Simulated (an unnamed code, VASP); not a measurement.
How long does r²SCAN take for Li4BaO3?

The system is a periodic cell of composition Li4BaO3. A run at the r²SCAN level (32 atoms, 5×5×2 k mesh) finished in 4.2 min in the unnamed code, on 1 thread of an Arm Neoverse V1.

Cell: 32 atoms, space group Cmc2_1, edges of 5.435, 5.435 and 13.691 Å, angles of 90°, 90° and 115.5°, 11.41 Å³ per atom. Single points with forces, stress, populations and field gradients, run with the unnamed code. Settings: a 5×5×2 k mesh; no spin polarisation. Each one ran with 1 thread of an Arm Neoverse V1.

Method  Basis        Gap (eV)  Pressure (GPa)  Largest force (eV/Å)  Wall time  Notes
PBE     PAW, 420 eV  3.49      −1.1            0.211                 2.9 min    also fields on a grid
r²SCAN  PAW, 500 eV  4.03      −3.2            0.221                 4.2 min

No ratio is drawn from the two times, since the runs differ in settings.

The cell is the same as above. Single point with forces, stress and field gradients, computed with VASP 6.6.1. Settings: plane waves to 720 eV with PAW (Ba_sv, Li_sv, O); a 5×5×2 k mesh; no spin polarisation. r²SCAN result: gap 3.98 eV, pressure −2.9 GPa, largest force 0.233 eV/Å.

The r²SCAN (unnamed code) run was launched with:
    dft run input.yaml --threads 1 --pin off --max-ram 2560MiB --backend cpu --events-out ev --progress --plain --runs-dir out

Times are wall-clock times, each measured once on a host shared with other jobs, which makes it rough. The times of the unnamed code are those of a development build of December 2026. Gaps are read on the k mesh, which can miss the band edges. Results belong to these settings; their convergence is not shown here.
